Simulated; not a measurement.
Timings for C10H19NTi: BLYP, CCSD(T) and more

C10H19NTi has 31 atoms, and is taken here as neutral and with spin multiplicity 1. A run at the CCSD(T)/def2-TZVPP level (671 basis functions) finished in 3.4 min, on one NVIDIA H100 GPU and 11 threads of an AMD EPYC 7R13 (Zen 3). Every run below took under five minutes.

Neighbour distances include: Ti–N 1.89 Å, Ti–C 2.10 to 2.93 Å, C–N 1.44 Å, C–C 1.41 to 1.49 Å. Single points, run with an electronic-structure code. Hardware for each run: one NVIDIA H100 GPU and 11 threads of an AMD EPYC 7R13 (Zen 3).

Method     Basis                        Energy (hartree)  Correlation energy (hartree)  HOMO–LUMO gap (eV)  Dipole (D)  Wall time  Notes
BLYP-D4    def2-TZVPP (671 functions)   −1296.77716       –                             2.86                –           2.5 s
revPBE-D4  def2-TZVPP (671 functions)   −1296.77968       –                             2.90                –           2.6 s
B97M-V     def2-TZVPP (671 functions)   −1296.73052       –                             3.29                –           3.8 s
r²SCAN-D4  def2-TZVPP (671 functions)   −1296.64203       –                             3.19                1.93        3.7 s      also forces
BHLYP-D4   def2-TZVPP (671 functions)   −1296.61107       –                             7.30                –           3.0 s
HSE06-D4   def2-TZVPP (671 functions)   −1296.15792       –                             4.29                –           3.4 s
PBE0-D4    def2-TZVPP (671 functions)   −1296.19514       –                             5.06                –           2.9 s
B2PLYP     def2-TZVPP (671 functions)   −1296.34138       –                             –                   –           7.5 s      16 frozen orbitals
MP2        def2-QZVPP (1290 functions)  −1295.32824       −2.55009                      –                   –           10 s       16 frozen orbitals
RPA@PBE    def2-TZVPP (671 functions)   −1296.42805       −3.84516                      –                   –           6.5 s      16 frozen orbitals
CCSD(T)    def2-TZVPP (671 functions)   −1295.32522       −2.58193                      –                   –           3.4 min    16 frozen orbitals

No ratio to BLYP-D4/def2-TZVPP is drawn for the higher levels, because of different settings or a GPU on a shared host.

The CCSD(T)/def2-TZVPP run was launched with:
    dft run in.yaml --threads 11 --pin off --events-out ev --progress --plain --max-ram 166912MiB --backend cuda --devices 0, --max-vram 75GiB

Times are wall-clock times, each measured once on a shared host, where other jobs can slow it. The times of the program are those of a development build of December 2026. Unless noted, its times include a search for a lower state from other starts. The results hold for the settings shown, and need not be converged.
